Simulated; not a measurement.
# InH5O4: results and run times by method

InH5O4 (SMILES [OH][In-]([OH])([OH])[OH2+]) has 10 atoms, and is taken here as neutral and with spin multiplicity 1. A run at the CCSD(T)/def2-TZVPP level (244 basis functions) finished in 8.2 min, on 4 threads of an Arm Neoverse N1.

Neighbour distances: In–O 1.98 to 2.32 Å, O–H 0.96 to 0.98 Å. Single points, run with an electronic-structure code. Settings: core potential. Hardware for each run: 4 threads of an Arm Neoverse N1.

| Method | Basis | Energy (hartree) | Correlation energy (hartree) | HOMO–LUMO gap (eV) | Dipole (D) | Wall time | Notes |
| --- | --- | --- | --- | --- | --- | --- | --- |
| LDA | def2-TZVPP (244 functions) | −491.76611 | – | 4.23 | – | 1.9 s |  |
| revPBE-D4 | def2-TZVPP (244 functions) | −494.21770 | – | 4.34 | – | 3.3 s |  |
| B97M-V | def2-TZVPP (244 functions) | −494.15806 | – | 4.83 | – | 14 s |  |
| r²SCAN-D4 | def2-TZVPP (244 functions) | −494.18118 | – | 4.96 | 2.54 | 7.5 s | also forces |
| CAM-B3LYP-D4 | def2-TZVPP (244 functions) | −494.14534 | – | 9.24 | – | 6.0 s |  |
| HSE06-D4 | def2-TZVPP (244 functions) | −493.91792 | – | 6.10 | – | 5.5 s |  |
| PBE0-D4 | def2-TZVPP (244 functions) | −493.93309 | – | 6.87 | – | 4.9 s |  |
| PBE-QIDH | def2-TZVPP (244 functions) | −493.69123 | – | – | – | 10 s | 8 frozen orbitals |
| MP2 | def2-QZVPP (460 functions) | −493.35446 | −1.56122 | – | – | 33 s | 8 frozen orbitals |
| RPA@PBE | def2-TZVPP (244 functions) | −493.60896 | −1.91192 | – | – | 12 s | 8 frozen orbitals |
| CCSD(T) | def2-TZVPP (244 functions) | −493.10648 | −1.33021 | – | – | 8.2 min | 8 frozen orbitals |

On like hardware and at like settings, PBE-QIDH/def2-TZVPP took about 5.1 times as long as LDA/def2-TZVPP, RPA@PBE/def2-TZVPP about 5.9 times and CCSD(T)/def2-TZVPP about 250 times. No ratio to LDA/def2-TZVPP is drawn for r²SCAN-D4/def2-TZVPP or MP2/def2-QZVPP, since the runs differ in settings.

The CCSD(T)/def2-TZVPP run was launched with `dft run in.yaml --threads 4 --pin off --events-out ev --progress --plain --max-ram 10444MiB`.

Times are wall-clock times, each measured once on a shared host, where other jobs can slow it. The program was a development build of December 2026, and later builds may differ in speed. Unless noted, its times include a search for a lower state from other starts. Results belong to these settings; their convergence is not shown here.
